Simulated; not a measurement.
# Timings for Cd32O32F: PBEsol and HSE06

The system is a supercell of composition Cd32O32F with a charge of +1 per cell. A run at the HSE06 level (65 atoms, 1×1×1 shifted k mesh) needed 45 s, on one NVIDIA GB200 GPU and 8 threads of an Arm Neoverse V2. Every run below took under a minute.

Cell: 65 atoms, edges of 9.381 Å, angles of 90°, 12.70 Å³ per atom. Single point with forces, populations and analysis of states, run with an electronic-structure code. Settings: plane waves to 420 eV with PAW; a 1×1×1 shifted k mesh; spin-polarised; symmetry off. HSE06 took 45 s on one NVIDIA GB200 GPU and 8 threads of an Arm Neoverse V2. Result: gap 0.71 eV, largest force 0.427 eV/Å, net moment 2.00 μB.

At one k point in this cell, the results of HSE06 may be off.

Starting cell: 65 atoms, edges of 9.381 Å, angles of 90°, 12.70 Å³ per atom. Its atoms' positions may differ from those above. Relaxation of the atoms, computed with an electronic-structure code. Further output: populations. Settings: plane waves to 420 eV with PAW; a 1×1×1 shifted k mesh; no spin polarisation; symmetry off. PBEsol took 7.6 s on one NVIDIA GB300 GPU and 8 threads of an Arm Neoverse V2. Result: no gap.

The HSE06 run was launched with `dft run in.yaml --threads 8 --pin off --max-ram 118750MiB --runs-dir r --events-out ev --progress --plain --backend cuda --devices 0, --max-vram 170GiB`.

Times are wall-clock times, each measured once on a host shared with other jobs, which makes it rough. Other jobs may have used the GPU too. The times of the program are those of a development build of December 2026. With spin, its times can include a search for a lower state. Gaps lie between the cell's highest filled and lowest empty level on the k mesh. The 1×1×1 mesh is coarse, and a denser one would cost more. The results hold for the settings shown, and need not be converged.
